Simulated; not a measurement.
# What MP2 and PBE-QIDH cost for C6H20Ga2N2

C6H20Ga2N2 has 30 atoms, and is taken here with a charge of −1 and with spin multiplicity 2. A run at the PBE-QIDH/aug-cc-pVTZ level (946 basis functions) finished in 3.4 min, on one NVIDIA H100 GPU and 11 threads of an AMD EPYC 7R13 (Zen 3). Every run below took under five minutes.

Neighbour distances include: Ga–Ga 2.90 Å, Ga–N 2.03 Å, Ga–C 1.98 Å, C–N 1.46 Å. Single points, computed with an electronic-structure code. Settings: unrestricted. Each run used one NVIDIA H100 GPU and 11 threads of an AMD EPYC 7R13 (Zen 3).
- PBE-QIDH (aug-cc-pVTZ, 946 functions; 26 frozen orbitals): 3.4 min; energy −4198.48883 hartree
- MP2 (def2-mTZVPP, 334 functions; no frozen orbitals; scalar-relativistic): 15 s; energy −4226.77606 hartree, correlation energy −2.20145 hartree

No ratio is drawn from the two times, since the runs differ in settings.

The PBE-QIDH/aug-cc-pVTZ run was launched with `dft run in.yaml --threads 11 --pin off --events-out ev --progress --plain --max-ram 110592MiB --backend cuda --devices 0, --max-vram 75GiB`.

Times are wall-clock times, each measured once on a shared host, where other jobs can slow it. The program was a development build of December 2026, and later builds may differ in speed. Unless noted, its times include a search for a lower state from other starts. Results belong to these settings; their convergence is not shown here.
